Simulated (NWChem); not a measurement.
# VN2H4OF at 3 levels of theory: results, times and hardware

VN2H4OF (SMILES [NH]=[V]([NH2])([OH])[F]) has 9 atoms, and is taken here as neutral and with spin multiplicity 1. A run at the B3LYP/6-31G* level (107 basis functions) took 63 s in NWChem, on 1 thread of an Intel Xeon Platinum 8488C (Sapphire Rapids). Every run below took under five minutes.

Neighbour distances include: V–F 1.75 Å, V–O 1.77 Å, V–N 1.61 to 1.82 Å, O–H 0.96 Å. Single points, run with NWChem 7.3.0. Hardware for each run: 1 thread of an Intel Xeon Platinum 8488C (Sapphire Rapids).
- HF (3-21G, 71 functions; also forces): 13 s; energy −1222.26892 hartree, dipole 3.72 D
- B3LYP (6-31G*, 107 functions; Cartesian functions; also forces): 63 s; energy −1231.04810 hartree, HOMO–LUMO gap 5.56 eV, dipole 2.92 D
- B2PLYP (STO-3G, 42 functions; 9 frozen orbitals): 19 s; energy −1216.83307 hartree

No ratio to HF/3-21G is drawn for B3LYP/6-31G* or B2PLYP/STO-3G, since the runs differ in settings.

The B3LYP/6-31G* run was launched with `python run.py`.

Each time is the wall time of a single run on a host shared with other jobs, which makes it rough. Results belong to these settings; their convergence is not shown here.
